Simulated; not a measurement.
# What HF and r²SCAN cost for Si2PH2F

Si2PH2F (SMILES F[SiH2][Si]#P) has 6 atoms, and is taken here as neutral and with spin multiplicity 1. A run at the r²SCAN-D4/def2-SVP level (78 basis functions) took 1.5 s, on 1 thread of an Intel Xeon at 2.7 GHz.

Neighbour distances: Si–P 2.02 Å, Si–Si 2.26 Å, Si–F 1.62 Å, Si–H 1.47 Å. Single points, run with an electronic-structure code. Each one ran with 1 thread of an Intel Xeon at 2.7 GHz.

| Method | Basis | Energy (hartree) | HOMO–LUMO gap (eV) | Wall time | Notes |
| --- | --- | --- | --- | --- | --- |
| r²SCAN-D4 | def2-SVP (78 functions) | −1020.88626 | 2.83 | 1.5 s | no search from other starts |
| HF | STO-3G (34 functions) | −1007.19920 | – | 0.26 s |  |

No cost ratio is given, since the runs differ in settings.

The r²SCAN-D4/def2-SVP run was launched with `dft run input.yaml --threads 1 --pin off --max-ram 2610MiB --events-out events.jsonl --progress --plain --runs-dir runs`.

Times are wall-clock times, each measured once on a host shared with other jobs, which makes it rough. The program was a development build of December 2026, and later builds may differ in speed. Unless noted, its times include a search for a lower state from other starts. Results belong to these settings; their convergence is not shown here.
